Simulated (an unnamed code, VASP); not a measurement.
# How long does B3LYP take for SiO?

The system is a crystal of composition SiO. A relaxation of cell and atoms at the B3LYP level (2 atoms, 5×5×5 k mesh) took 34 s in the unnamed code, on one NVIDIA H100 GPU and 2 threads of an AMD EPYC 7R13 (Zen 3).

Starting cell: 2 atoms, space group F-43m, edges of 3.442 Å, angles of 60°, 14.41 Å³ per atom. Relaxations of cell and atoms, run with the unnamed code. Settings: no spin polarisation.
- r²SCAN-D3(BJ) (plane waves to 500 eV with PAW; 9×9×9 mesh): 8.2 s on 2 threads of an Arm Neoverse V2; relaxed volume 14.63 Å³/atom, no gap
- B3LYP (plane waves to 420 eV with PAW; 5×5×5 mesh; also fields on a grid): 34 s on one NVIDIA H100 GPU and 2 threads of an AMD EPYC 7R13 (Zen 3); relaxed volume 15.76 Å³/atom, gap 0.92 eV

No ratio is drawn from the two times, since the runs differ in hardware and settings.

The cell is the same as at the start above. Single points, run with VASP 6.6.1. Settings: plane waves to 520 eV with PAW (O, Si); a 5×5×5 k mesh; no spin polarisation.
- PBE: gap 0.09 eV, pressure 0.7 GPa
- B3LYP: gap 0.79 eV, pressure 5.8 GPa

The gap is 0.70 eV wider with B3LYP than with PBE.

Each step of the B3LYP (VASP) run was launched with `mpirun -np 1 vasp_std > vasp.out`.

Times are wall-clock times, each measured once on a host shared with other jobs, which makes it rough. Other jobs may have used the GPU too. The unnamed code was a development build of December 2026, and later builds may differ in speed. Gaps are read on the k mesh, which can miss the band edges. The results hold for the settings shown, and need not be converged.
